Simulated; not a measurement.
What HF and r²SCAN cost for CH3AlFO2

CH3AlFO2 has 8 atoms, and is taken here with a charge of +1 and with spin multiplicity 1. A run at the r²SCAN-D4/def2-SVP level (89 basis functions) took 1.7 s, on 2 threads of an Arm Neoverse V1.

Neighbour distances include: Al–F 1.89 Å, Al–O 1.86 Å, Al–C 2.17 Å, C–O 1.26 Å. Single points, computed with an electronic-structure code. Each run used 2 threads of an Arm Neoverse V1.

Method     Basis                    Energy (hartree)  Wall time  Notes
r²SCAN-D4  def2-SVP (89 functions)  −531.97849        1.7 s      no search from other starts
HF         STO-3G (32 functions)    −523.81075        0.14 s

No cost ratio is given, since the runs differ in settings.

The r²SCAN-D4/def2-SVP run was launched with:
    dft run input.yaml --threads 2 --pin off --max-ram 4350MiB --events-out events.jsonl --progress --plain --runs-dir runs

Times are wall-clock times, each measured once on a shared host, where other jobs can slow it. The program was a development build of December 2026, and later builds may differ in speed. Unless noted, its times include a search for a lower state from other starts. The results hold for the settings shown, and need not be converged.
